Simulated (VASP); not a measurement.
# NdRh3B: results and run times by method

The system is a crystal of composition NdRh3B. A run at the r²SCAN level (5 atoms, 7×7×7 k mesh) needed 23 min in VASP, with 1 MPI rank on an AMD EPYC (Zen 5).

Cell: 5 atoms, space group Pm-3m, edges of 4.210 Å, angles of 90°, 14.92 Å³ per atom. Single points with populations, run with VASP 6.6.1. Settings: spin-polarised.

| Method | Basis | k mesh | Gap (eV) | Pressure (GPa) | Net moment (μB) | Wall time | Hardware | Notes |
| --- | --- | --- | --- | --- | --- | --- | --- | --- |
| PBE | PAW (B, Nd, Rh_pv), 520 eV | 6×6×6 | none | 1.4 | 0.02 | 11 min | 1 MPI rank, Intel Xeon Platinum 8259CL (Cascade Lake) |  |
| LAK | PAW (B, Nd, Rh_pv), 520 eV | 6×6×6 | none | 11.7 | 2.31 | 14 min | 1 MPI rank, Intel Xeon 6975P-C (Granite Rapids) | also bands on a path |
| r²SCAN | PAW (B, Nd, Rh_pv), 800 eV | 7×7×7 | none | 2.1 | 2.82 | 23 min | 1 MPI rank, AMD EPYC (Zen 5) | also fields on a grid |

No ratio to PBE is drawn for LAK or r²SCAN, since the runs differ in hardware and settings. The time of r²SCAN includes a first step with PBE, which took 5.1 min.

Each step of the r²SCAN run was launched with `mpirun -np 1 vasp_std > vasp.out`.

Each time is the wall time of a single run on a shared host, where other jobs can slow it. Some runs may not have reached the lowest state. Results belong to these settings; their convergence is not shown here.
